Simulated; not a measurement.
# The cost of calculations on GeP3H5

GeP3H5 (SMILES P1[PH][GeH2][PH]1) has 9 atoms, and is taken here as neutral and with spin multiplicity 1. A run at the CCSD(T)/def2-SVP level (111 basis functions) finished in 12 s, on 2 threads of an AMD EPYC 7R43 (Zen 3). Every run below took under a minute.

Neighbour distances: Ge–P 2.39 Å, P–P 2.32 Å, Ge–H 1.56 Å, P–H 1.44 Å. Single points, run with an electronic-structure code. Hardware for each run: 2 threads of an AMD EPYC 7R43 (Zen 3).

| Method | Basis | Energy (hartree) | Correlation energy (hartree) | HOMO–LUMO gap (eV) | Dipole (D) | Wall time | Notes |
| --- | --- | --- | --- | --- | --- | --- | --- |
| PBE0 | def2-TZVPD (228 functions) | −3103.46897 | – | 5.16 | 1.04 | 17 s | also forces |
| MP2 | def2-TZVPP (244 functions) | −3101.24588 | −0.71406 | – | – | 13 s | 24 frozen orbitals |
| CCSD(T) | def2-SVP (111 functions) | −3100.56960 | −0.65993 | – | – | 12 s | 24 frozen orbitals |

No ratio to PBE0/def2-TZVPD is drawn for MP2/def2-TZVPP or CCSD(T)/def2-SVP, since the runs differ in settings.

Another geometry was used too. Neighbour distances: Ge–P 2.34 Å, P–P 2.20 to 2.21 Å, Ge–H 1.52 Å, P–H 1.39 Å. Single point, computed with an electronic-structure code. Settings: def2-SVP (111 functions); no search from other starts. r²SCAN-D4 took 3.9 s on 2 threads of an AMD EPYC 7R43 (Zen 3). Result: energy −3103.41740 hartree, HOMO–LUMO gap 4.33 eV.

The CCSD(T)/def2-SVP run was launched with `dft run input.yaml --threads 2 --pin off --max-ram 4350MiB --events-out events.jsonl --progress --plain --runs-dir runs`.

Times are wall-clock times, each measured once on a shared host, where other jobs can slow it. The program was a development build of December 2026, and later builds may differ in speed. Unless noted, its times include a search for a lower state from other starts. The results hold for the settings shown, and need not be converged.
